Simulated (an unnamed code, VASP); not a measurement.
# How long does r²SCAN take for SbN?

The system is a crystal of composition SbN. A run at the r²SCAN level (2 atoms, 11×11×11 k mesh) took 4.1 min in VASP, with 1 MPI rank on an AMD EPYC 7R13 (Zen 3).

Starting cell: 2 atoms, space group R-3m, edges of 3.733 Å, angles of 79.9°, 24.92 Å³ per atom. Relaxation of cell and atoms, run with the unnamed code. Settings: plane waves to 420 eV with PAW; a 4×4×4 k mesh; no spin polarisation; PBE. Result: relaxed volume 15.23 Å³/atom, gap 1.27 eV.

Another cell: 2 atoms, space group R-3m, edges of 3.628, 3.628 and 3.871 Å, angles of 117.9°, 117.9° and 60°, 18.55 Å³ per atom. Single point with forces, stress and fields on a grid, computed with VASP 6.6.1. Settings: plane waves to 660 eV with PAW (N, Sb); an 11×11×11 k mesh; no spin polarisation. r²SCAN took 4.1 min with 1 MPI rank on an AMD EPYC 7R13 (Zen 3). Result: no gap, pressure −19.1 GPa.

The time of r²SCAN includes a first step with PBE, which took 62 s. A busy host probably lengthened the run of r²SCAN.

Each step of the r²SCAN run was launched with `mpirun -np 1 vasp_std > vasp.out`.

Times are wall-clock times, each measured once on a shared host, where other jobs can slow it. Gaps are read on the k mesh, which can miss the band edges. Results belong to these settings; their convergence is not shown here.
